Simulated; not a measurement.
InGaNHF2: results and run times by method

InGaNHF2 (SMILES [F][Ga-]1([F])[NH][In+]1) has 6 atoms, and is taken here as neutral and with spin multiplicity 3, which need not be its ground state. A run at the PBE0/def2-TZVPD level (236 basis functions) needed 20 s, on 2 threads of an Intel Xeon 6975P-C (Granite Rapids). Every run below took under a minute.

Neighbour distances include: In–Ga 3.11 Å, In–N 2.20 Å, Ga–F 1.74 to 1.82 Å, Ga–N 1.78 Å. Single point, computed with an electronic-structure code. Settings: def2-TZVPD (236 functions); unrestricted; core potential. PBE0 took 20 s on 2 threads of an Intel Xeon 6975P-C (Granite Rapids). Result: energy −2369.65526 hartree.

Another geometry was used too. Neighbour distances include: In–Ga 3.25 Å, In–N 2.33 Å, Ga–F 1.76 to 1.86 Å, Ga–N 1.81 Å. Single point, run with an electronic-structure code. Settings: def2-SVP (105 functions); unrestricted; no search from other starts; core potential. r²SCAN-D4 took 3.0 s on 2 threads of an Intel Xeon 6975P-C (Granite Rapids). Result: energy −2369.52503 hartree.

The PBE0/def2-TZVPD run was launched with:
    dft run input.yaml --threads 2 --pin off --max-ram 4350MiB --events-out events.jsonl --progress --plain --runs-dir runs

Times are wall-clock times, each measured once on a host shared with other jobs, which makes it rough. The program was a development build of December 2026, and later builds may differ in speed. Unless noted, its times include a search for a lower state from other starts. The results hold for the settings shown, and need not be converged.
